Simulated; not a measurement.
# What r²SCAN and PBE0 cost for CH4FInO

CH4FInO has 8 atoms, and is taken here as neutral and with spin multiplicity 3, which need not be its ground state. A run at the PBE0/def2-TZVPD level (209 basis functions) took 22 s, on 1 thread of an Arm Neoverse V2. Every run below took under a minute.

Neighbour distances include: In–F 2.08 Å, In–O 2.54 Å, C–O 1.40 Å, O–H 0.99 Å. Single point, run with an electronic-structure code. Settings: def2-TZVPD (209 functions); unrestricted; core potential. PBE0 took 22 s on 1 thread of an Arm Neoverse V2. Result: energy −405.51537 hartree.

Another geometry was used too. Neighbour distances include: In–F 2.12 Å, In–O 2.55 Å, C–O 1.41 Å, O–H 0.97 Å. Single point, run with an electronic-structure code. Settings: def2-SVP (88 functions); unrestricted; no search from other starts; core potential. r²SCAN-D4 took 4.8 s on 1 thread of an Arm Neoverse V2. Result: energy −405.43158 hartree.

The PBE0/def2-TZVPD run was launched with `dft run input.yaml --threads 1 --pin off --max-ram 2610MiB --events-out events.jsonl --progress --plain --runs-dir runs`.

Each time is the wall time of a single run on a shared host, where other jobs can slow it. The times of the program are those of a development build of December 2026. Unless noted, its times include a search for a lower state from other starts. The results hold for the settings shown, and need not be converged.
